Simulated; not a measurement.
# What r²SCAN and CCSD(T) cost for C5H6OSe

C5H6OSe (SMILES Cc1[se]ccc1O) has 13 atoms, and is taken here as neutral and with spin multiplicity 1. A run at the CCSD(T)/def2-SVP level (146 basis functions) took 94 s, on 2 threads of an Arm Neoverse V1. Every run below took under five minutes.

Neighbour distances include: C–Se 1.87 to 1.89 Å, C–O 1.37 Å, C–C 1.37 to 1.50 Å, O–H 0.97 Å. Single points, computed with an electronic-structure code. Each one ran with 2 threads of an Arm Neoverse V1.

| Method | Basis | Energy (hartree) | Correlation energy (hartree) | Wall time | Notes |
| --- | --- | --- | --- | --- | --- |
| MP2 | def2-TZVPP (318 functions) | −2668.93076 | −1.32611 | 22 s | 15 frozen orbitals |
| CCSD(T) | def2-SVP (146 functions) | −2668.17200 | −1.17006 | 94 s | 15 frozen orbitals |

No cost ratio is given, since the runs differ in settings.

Another geometry was used too. Neighbour distances include: C–Se 1.85 to 1.88 Å, C–O 1.36 Å, C–C 1.35 to 1.50 Å, O–H 0.96 Å. Single point, computed with an electronic-structure code. Settings: def2-SVP (146 functions); no search from other starts. r²SCAN-D4 took 4.2 s on 2 threads of an Arm Neoverse V1. Result: energy −2670.25254 hartree, HOMO–LUMO gap 4.16 eV.

The CCSD(T)/def2-SVP run was launched with `dft run input.yaml --threads 2 --pin off --max-ram 5220MiB --events-out events.jsonl --progress --plain --runs-dir runs`.

Times are wall-clock times, each measured once on a host shared with other jobs, which makes it rough. The program was a development build of December 2026, and later builds may differ in speed. Unless noted, its times include a search for a lower state from other starts. Results belong to these settings; their convergence is not shown here.
